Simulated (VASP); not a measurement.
# The cost of calculations on Cu2BrCl

The system is a crystal of composition Cu2BrCl. A run at the G₀W₀@PBEsol level (4 atoms, 4×4×4 k mesh) needed 43 min in VASP, with 1 MPI rank on an Intel Xeon Platinum 8488C (Sapphire Rapids).

Cell: 4 atoms, space group R-3m, edges of 6.416 Å, angles of 33.6°, 18.03 Å³ per atom. Single points, run with VASP 6.6.1. Settings: a 4×4×4 k mesh; no spin polarisation.

| Method | Basis | Gap (eV) | Pressure (GPa) | Largest force (eV/Å) | Wall time | Hardware | Notes |
| --- | --- | --- | --- | --- | --- | --- | --- |
| PBE | PAW (Br_GW, Cl_GW, Cu_GW), 500 eV | 0.17 | 1.0 | 0.115 | 57 s | 1 MPI rank, Intel Xeon Platinum 8488C (Sapphire Rapids) | also forces and stress |
| r²SCAN | PAW (Br, Cl, Cu), 660 eV | 0.73 | −0.5 | 0.131 | 5.9 min | 1 MPI rank, AMD EPYC (Zen 5) | also forces and stress |
| HSE06 | PAW (Br, Cl, Cu), 520 eV | 2.00 | 1.3 | 0.123 | 2.4 h | 1 MPI rank, AMD EPYC (Zen 5) | also forces and stress |
| G₀W₀@PBEsol | PAW (Br_GW, Cl_GW, Cu_GW), 500 eV | 1.32 | – | – | 43 min | 1 MPI rank, Intel Xeon Platinum 8488C (Sapphire Rapids) | 181 bands; screening to 100 eV; PRECFOCK = Fast |

No ratio to PBE is drawn for r²SCAN, HSE06 or G₀W₀@PBEsol, since the runs differ in hardware or settings. The 1.32 eV of G₀W₀@PBEsol is a quasiparticle gap; its starting point has 0.06 eV. The times of r²SCAN and HSE06 include a first step with PBE, which took 72 s and 50 s. Of the 43 min for G₀W₀@PBEsol, the GW step itself took 38 min.

Each step of the G₀W₀@PBEsol run was launched with `mpirun -np 1 vasp_std > vasp.out`.

Each time is the wall time of a single run on a host shared with other jobs, which makes it rough. Gaps are read on the k mesh, which can miss the band edges. Results belong to these settings; their convergence is not shown here.
